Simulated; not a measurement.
How long does ωB97M-V take for C2H12InNSi?

C2H12InNSi (SMILES [CH3][InH-]([CH3])[NH2+][SiH3]) has 17 atoms, and is taken here as neutral and with spin multiplicity 3, which need not be its ground state. A run at the ωB97M-V/def2-SVPD level (212 basis functions) took 94 s, on 4 threads of an Arm Neoverse V1.

Neighbour distances include: In–N 2.47 Å, In–C 2.17 Å, Si–N 1.76 Å, In–H 1.75 Å. Single point with forces, computed with an electronic-structure code. Settings: def2-SVP (146 functions); unrestricted; core potential. r²SCAN0-D3(BJ) took 37 s on 4 threads of an Arm Neoverse V1. Result: energy −617.32242 hartree, dipole 3.71 D.

Another geometry was used too. Neighbour distances: In–C 2.71 Å, Si–N 2.20 Å, N–H 1.27 Å. No bond of normal length joins its 12 pieces, which come within 1.36 Å. The geometry need not be a minimum. Single point with forces, run with an electronic-structure code. Settings: def2-SVPD (212 functions); unrestricted; core potential. ωB97M-V took 94 s on 4 threads of an Arm Neoverse V1. Result: energy −616.89135 hartree, dipole 3.98 D.

The ωB97M-V/def2-SVPD run was launched with:
    dft run in.yaml --threads 4 --pin off --events-out ev --progress --plain --max-ram 11315MiB

Each time is the wall time of a single run on a shared host, where other jobs can slow it. The program was a development build of December 2026, and later builds may differ in speed. Unless noted, its times include a search for a lower state from other starts. Results belong to these settings; their convergence is not shown here.
